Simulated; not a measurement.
# What PBE and r²SCAN cost for PtF2

The system is a crystal of composition PtF2. A run at the r²SCAN level (3 atoms, 12×12×16 k mesh) took 2.4 min, on 1 thread of an Arm Neoverse N1. Every run below took under five minutes.

Cell: 3 atoms, space group P4/mmm, edges of 4.089, 4.089 and 2.796 Å, angles of 90°, 15.58 Å³ per atom. Single points with forces, stress, bands on a path, DOS, Bader charges, populations and fields on a grid, computed with an electronic-structure code. Settings: a 12×12×16 k mesh; no spin polarisation. Each one ran with 1 thread of an Arm Neoverse N1.
- PBE (plane waves to 420 eV with PAW): 82 s; no gap, pressure 0.0 GPa
- r²SCAN (plane waves to 500 eV with PAW): 2.4 min; no gap, pressure −4.5 GPa

No ratio is drawn from the two times, since the runs differ in settings.

The r²SCAN run was launched with `dft run input.yaml --threads 1 --pin off --max-ram 2048MiB --backend cpu --events-out ev --progress --plain --runs-dir out`.

Times are wall-clock times, each measured once on a shared host, where other jobs can slow it. The program was a development build of December 2026, and later builds may differ in speed. The results hold for the settings shown, and need not be converged.
